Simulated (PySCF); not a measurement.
C4HF4N: results and run times by method

C4HF4N (SMILES N#CC=C(F)C(F)(F)F) has 10 atoms, and is taken here as neutral and with spin multiplicity 1. A run at the PBE0/def2-TZVP level (285 basis functions) took 38 s in PySCF, on 1 thread of an Intel Xeon at 2.5 GHz.

Neighbour distances: C–F 1.31 to 1.33 Å, C–N 1.16 Å, C–C 1.34 to 1.51 Å, C–H 1.09 Å. NMR calculation, computed with PySCF 2.14.0 (with in-house routines). Settings: pcSseg-1 (158 functions); density fitting; continuum solvent, chloroform. ωB97X-D took 44 s on 1 thread of an Intel Xeon at 2.5 GHz. Result: mean C shielding 58.5 ppm, mean H shielding 25.60 ppm, HOMO–LUMO gap 10.15 eV.

The geometry is the same as above. Single point, computed with PySCF 2.14.0 (with in-house routines). Settings: def2-TZVP (285 functions); density fitting; continuum solvent, chloroform. PBE0 took 38 s on 1 thread of an Intel Xeon at 2.5 GHz. Result: energy −606.75176 hartree, HOMO–LUMO gap 6.51 eV, dipole 3.33 D.

Times are wall-clock times, each measured once on a host shared with other jobs, which makes it rough. Results belong to these settings; their convergence is not shown here.
